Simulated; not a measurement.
# Zr4O8 at 6 levels of theory: results, times and hardware

Zr4O8 has 12 atoms, and is taken here as neutral and with spin multiplicity 1. A run at the MP2/def2-SVP level (236 basis functions) finished in 11 s, on 4 threads of an Arm Neoverse V1, building on an earlier run. Every run below took under five minutes.

Neighbour distances: Zr–Zr 2.91 to 3.12 Å, Zr–O 1.78 to 2.37 Å. Single points, run with an electronic-structure code. Settings: no search from other starts; core potential; started from an earlier run. Each one ran with 4 threads of an Arm Neoverse V1.
- PBE-D4 (def2-TZVP, 408 functions): 14 s; energy −790.56833 hartree, HOMO–LUMO gap 2.72 eV
- revPBE-D4 (def2-TZVP, 408 functions): 14 s; energy −791.08924 hartree, HOMO–LUMO gap 2.71 eV
- r²SCAN-D4 (def2-TZVP, 408 functions): 32 s; energy −790.92520 hartree, HOMO–LUMO gap 3.25 eV
- PBE0-D4 (def2-TZVP, 408 functions): 37 s; energy −790.39037 hartree, HOMO–LUMO gap 4.66 eV
- PBE-QIDH (def2-TZVP, 408 functions; 8 frozen orbitals; also forces): 3.1 min; energy −790.02674 hartree
- MP2 (def2-SVP, 236 functions; 8 frozen orbitals): 11 s; energy −787.77981 hartree, correlation energy −2.56422 hartree

No ratio to PBE-D4/def2-TZVP is drawn for the higher levels, because of different settings or a start from an earlier run.

The MP2/def2-SVP run was launched with `dft run in.yaml --threads 4 --pin off --events-out ev --progress --plain --max-ram 6963MiB`.

Each time is the wall time of a single run on a host shared with other jobs, which makes it rough. The program was a development build of December 2026, and later builds may differ in speed. Results belong to these settings; their convergence is not shown here.
